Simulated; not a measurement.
GeH6S: results and run times by method

GeH6S has 8 atoms, and is taken here as neutral and with spin multiplicity 1. A geometry optimisation at the PBE0/def2-SVP level (80 basis functions) finished in 89 s, on 1 thread of an Arm Neoverse V1.

Neighbour distances at the start: Ge–S 2.25 Å, Ge–H 1.54 Å, S–H 1.35 Å, H–H 0.72 Å. No bond of normal length joins GeH4S and H2, which come within 2.60 Å. Geometry optimisation, run with an electronic-structure code. Settings: def2-SVP (80 functions). PBE0 took 89 s on 1 thread of an Arm Neoverse V1. Result: energy −2477.98293 hartree, dipole 1.48 D.

Neighbour distances at the start: Ge–S 2.25 Å, Ge–H 1.55 Å, S–H 1.36 Å, H–H 0.72 Å. No bond of normal length joins GeH4S and H2, which come within 1.93 Å. Geometry optimisation, run with an electronic-structure code. Settings: def2-SVP (80 functions). PBE-D4 took 49 s on 1 thread of an Arm Neoverse N1. Result: energy −2477.88917 hartree, dipole 1.35 D.

The PBE0 run was launched with:
    dft run input.yaml --threads 1 --pin off --max-ram 2048MiB --backend cpu --events-out ev --progress --plain --runs-dir out

Each time is the wall time of a single run on a shared host, where other jobs can slow it. The program was a development build of December 2026, and later builds may differ in speed. Unless noted, its times include a search for a lower state from other starts. The results hold for the settings shown, and need not be converged.
